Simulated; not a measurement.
# NaSiH3Te at 6 levels of theory: results, times and hardware

NaSiH3Te has 6 atoms, and is taken here as neutral and with spin multiplicity 1. A run at the CCSD(T)/def2-TZVPP level (166 basis functions) took 55 s, on 2 threads of an Arm Neoverse V2.

Neighbour distances include: Si–Te 2.56 Å, Na–Te 3.73 Å, Na–Si 2.78 Å, Te–H 1.68 to 1.70 Å. Single points, computed with an electronic-structure code. Settings: def2-TZVPP (166 functions); core potential. Hardware for each run: 2 threads of an Arm Neoverse V2.
- PBE-D4: 2.1 s; energy −721.29470 hartree
- r²SCAN-D4: 4.5 s; energy −721.60303 hartree
- B3LYP-D4: 3.4 s; energy −721.69365 hartree
- PBE0-D4: 3.1 s; energy −721.34807 hartree, HOMO–LUMO gap 2.78 eV
- ωB97M-V: 11 s; energy −721.47541 hartree
- CCSD(T) (10 frozen orbitals): 55 s; energy −720.27008 hartree, correlation energy −0.81772 hartree

With matching settings and hardware, r²SCAN-D4 took about 2.1 times as long as PBE-D4, ωB97M-V about 5.2 times and CCSD(T) about 26 times.

The CCSD(T) run was launched with `dft run in.yaml --threads 2 --pin off --events-out ev --progress --plain --max-ram 4352MiB`.

Each time is the wall time of a single run on a host shared with other jobs, which makes it rough. The times of the program are those of a development build of December 2026. Unless noted, its times include a search for a lower state from other starts. The results hold for the settings shown, and need not be converged.
